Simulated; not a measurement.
BSiHO at 14 levels of theory: results, times and hardware

BSiHO has 4 atoms, and is taken here as neutral and with spin multiplicity 1. A run at the CCSDT(Q)/cc-pVDZ level (51 basis functions) needed 24 s, on 1 thread of an Arm Neoverse V1. Every run below took under a minute.

Neighbour distances: Si–O 1.52 Å, B–Si 1.96 Å, Si–H 1.49 Å. Single points, computed with an electronic-structure code. Each run used 1 thread of an Arm Neoverse V1.

Method         Basis                     Energy (hartree)  Correlation energy (hartree)  Wall time  Notes
PBE            cc-pVDZ (51 functions)    −389.72093        –                             14 s       unrestricted
B97M-V         cc-pVDZ (51 functions)    −389.89909        –                             56 s       unrestricted
r²SCAN         cc-pVDZ (51 functions)    −389.90968        –                             30 s       unrestricted
HF             cc-pVDZ (51 functions)    −388.90364        –                             3.1 s      unrestricted
B3LYP          cc-pVDZ (51 functions)    −390.00910        –                             8.0 s      unrestricted
PBE0           cc-pVDZ (51 functions)    −389.74578        –                             7.0 s      unrestricted
ωB97M-V        cc-pVDZ (51 functions)    −389.93006        –                             22 s       unrestricted
B2PLYP         cc-pVDZ (51 functions)    −389.77147        –                             12 s       7 frozen orbitals; unrestricted
MP2            6-31++G** (67 functions)  −389.20401        −0.33088                      1.8 s      7 frozen orbitals; also forces
RPA@PBE        cc-pVDZ (51 functions)    −389.41536        −0.55404                      17 s       7 frozen orbitals; unrestricted
MRCISD+Q(8,8)  cc-pVDZ (51 functions)    −389.25721        –                             11 s       frozen core
CCSD(T)        cc-pVDZ (51 functions)    −389.26029        −0.35665                      33 s       7 frozen orbitals; unrestricted
BCCD(T)        cc-pVDZ (51 functions)    −389.26033        −0.35669                      33 s       7 frozen orbitals; unrestricted
CCSDT(Q)       cc-pVDZ (51 functions)    −389.26277        −0.38271                      24 s       7 frozen orbitals

With matching settings and hardware, CCSDT(Q)/cc-pVDZ took about 2.2 times as long as MRCISD+Q(8,8)/cc-pVDZ. No ratio to MRCISD+Q(8,8)/cc-pVDZ is drawn for CCSD(T)/cc-pVDZ or BCCD(T)/cc-pVDZ, since the runs differ in settings. ⟨S²⟩ of the unrestricted determinant reaches 0.88, against 0.00 for a pure spin state. The T1 diagnostic reaches 0.052, so coupled cluster is less dependable here than usual.

The CCSDT(Q)/cc-pVDZ run was launched with:
    dft run in.yaml --threads 1 --pin off --events-out ev --progress --plain --max-ram 2393MiB

Times are wall-clock times, each measured once on a shared host, where other jobs can slow it. The times of the program are those of a development build of December 2026. Unless noted, its times include a search for a lower state from other starts. Results belong to these settings; their convergence is not shown here.
